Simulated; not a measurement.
The cost of calculations on RuCN3

The system is a crystal of composition RuCN3. A run at the r²SCAN level (5 atoms, 8×12×8 k mesh) finished in 34 s, on 1 thread of an Intel Xeon Platinum 8488C (Sapphire Rapids). Every run below took under a minute.

Starting cell: 5 atoms, space group Pm, edges of 4.738, 2.588 and 4.829 Å, angles of 90°, 118.2° and 90°, 10.44 Å³ per atom. Relaxation of cell and atoms, run with an electronic-structure code. Settings: plane waves to 420 eV with PAW; an 8×12×8 k mesh; no spin polarisation. PBE took 52 s on 3 threads of an Intel Xeon Platinum 8488C (Sapphire Rapids). Result: relaxed volume 10.44 Å³/atom, no gap.

The cell is the same as at the start above. Single point with forces and stress, run with an electronic-structure code. Settings: plane waves to 500 eV with PAW; an 8×12×8 k mesh; no spin polarisation. r²SCAN took 34 s on 1 thread of an Intel Xeon Platinum 8488C (Sapphire Rapids). Result: no gap, pressure −4.4 GPa, largest force 0.111 eV/Å.

The r²SCAN run was launched with:
    dft run input.yaml --threads 1 --pin off --max-ram 2560MiB --backend cpu --events-out ev --progress --plain --runs-dir out

Each time is the wall time of a single run on a shared host, where other jobs can slow it. The times of the program are those of a development build of December 2026. Results belong to these settings; their convergence is not shown here.
